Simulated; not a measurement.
# How long does PBE0 take for CHS2Si?

CHS2Si (SMILES C1=S=[Si]=[S+]1) has 5 atoms, and is taken here with a charge of +1 and with spin multiplicity 3, which need not be its ground state. A run at the PBE0/def2-TZVPD level (181 basis functions) took 46 s, on 1 thread of an Intel Xeon at 2.5 GHz (Skylake/Cascade Lake). Every run below took under a minute.

Neighbour distances: Si–S 2.29 Å, C–S 1.70 Å, C–H 1.10 Å. Single point, run with an electronic-structure code. Settings: def2-TZVPD (181 functions); unrestricted. PBE0 took 46 s on 1 thread of an Intel Xeon at 2.5 GHz (Skylake/Cascade Lake). Result: energy −1123.81266 hartree.

Another geometry was used too. Neighbour distances: Si–S 2.36 Å, C–S 1.68 Å, C–H 1.08 Å. Single point, run with an electronic-structure code. Settings: def2-SVP (73 functions); unrestricted; no search from other starts. r²SCAN-D4 took 6.3 s on 1 thread of an Intel Xeon at 2.5 GHz (Skylake/Cascade Lake). Result: energy −1123.75312 hartree.

The PBE0/def2-TZVPD run was launched with `dft run input.yaml --threads 1 --pin off --max-ram 2610MiB --events-out events.jsonl --progress --plain --runs-dir runs`.

Each time is the wall time of a single run on a host shared with other jobs, which makes it rough. The times of the program are those of a development build of December 2026. Unless noted, its times include a search for a lower state from other starts. Results belong to these settings; their convergence is not shown here.
